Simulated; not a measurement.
# C6H5BF6O3 at 2 levels of theory: results, times and hardware

C6H5BF6O3 has 21 atoms, and is taken here as neutral and with spin multiplicity 3, which need not be its ground state. A run at the HSE06-D3(BJ)/aug-cc-pVDZ level (413 basis functions) finished in 4.6 s, on one NVIDIA H100 GPU and 11 threads of an AMD EPYC 7R13 (Zen 3). Every run below took under ten seconds.

Neighbour distances include: C–F 1.15 to 1.55 Å, C–O 1.51 to 1.64 Å, B–O 1.46 to 1.82 Å, C–C 1.19 to 1.60 Å. No bond of normal length joins C6H4BF6O3 and H, which come within 1.37 Å. The geometry need not be a minimum. Single point, computed with an electronic-structure code. Settings: aug-cc-pVDZ (413 functions); unrestricted; no search from other starts. HSE06-D3(BJ) took 4.6 s on one NVIDIA H100 GPU and 11 threads of an AMD EPYC 7R13 (Zen 3). Result: energy −1079.43951 hartree.

Another geometry was used too. Neighbour distances include: C–F 1.27 to 1.28 Å, C–O 1.21 Å, B–O 1.33 to 1.53 Å, C–C 1.33 to 1.47 Å. The geometry need not be a minimum. Single point, run with an electronic-structure code. Settings: STO-3G (85 functions); unrestricted; density fitting. B2PLYP (16 frozen orbitals) took 6.5 s on 11 threads of an AMD EPYC 7R13 (Zen 3). Result: energy −1064.67629 hartree.

The HSE06-D3(BJ)/aug-cc-pVDZ run was launched with `dft run in.yaml --threads 11 --pin off --events-out ev --progress --plain --max-ram 110592MiB --backend cuda --devices 0, --max-vram 75GiB`.

Times are wall-clock times, each measured once on a host shared with other jobs, which makes it rough. The program was a development build of December 2026, and later builds may differ in speed. Unless noted, its times include a search for a lower state from other starts. The results hold for the settings shown, and need not be converged.
